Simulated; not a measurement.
# Timings for GaAlSb2: PBE, HSE06 and more

The system is a crystal of composition GaAlSb2. A run at the HSE06 level (8 atoms, 4×4×4 k mesh) finished in 5.3 min, on 4 threads of an Arm Neoverse V1.

Cell: 8 atoms, space group I-42d, edges of 7.540 Å, angles of 131.8°, 131.8° and 70.5°, 29.17 Å³ per atom. Single points with forces, stress and bands on a path, computed with an electronic-structure code. Settings: no spin polarisation. Hardware for each run: 4 threads of an Arm Neoverse V1.

| Method | Basis | k mesh | Gap (eV) | Pressure (GPa) | Largest force (eV/Å) | Wall time | Notes |
| --- | --- | --- | --- | --- | --- | --- | --- |
| PBE | PAW, 420 eV | 6×6×6 | 0.72 | 1.5 | 0.064 | 25 s |  |
| r²SCAN | PAW, 500 eV | 6×6×6 | 1.11 | 0.0 | 0.002 | 27 s | also fields on a grid |
| HSE06 | PAW, 420 eV | 4×4×4 | 1.40 | 0.0 | 0.038 | 5.3 min |  |
| PBE0 | PAW, 420 eV | 4×4×4 | 1.99 | −0.2 | 0.029 | 6.1 min |  |

No ratio to PBE is drawn for r²SCAN, HSE06 or PBE0, since the runs differ in settings.

Starting cell: 8 atoms, space group I-42d, edges of 7.617 Å, angles of 131.8°, 131.8° and 70.5°, 30.06 Å³ per atom. Relaxation of cell and atoms, computed with an electronic-structure code. Settings: plane waves to 500 eV with PAW; a 6×6×6 k mesh; no spin polarisation. r²SCAN took 91 s on 4 threads of an Arm Neoverse V1. Result: relaxed volume 29.17 Å³/atom, gap 1.11 eV.

The HSE06 run was launched with `dft run input.yaml --threads 4 --pin off --max-ram 6451MiB --backend cpu --events-out ev --progress --plain --runs-dir out`.

Times are wall-clock times, each measured once on a shared host, where other jobs can slow it. The times of the program are those of a development build of December 2026. Gaps are read on the k mesh, which can miss the band edges. Results belong to these settings; their convergence is not shown here.
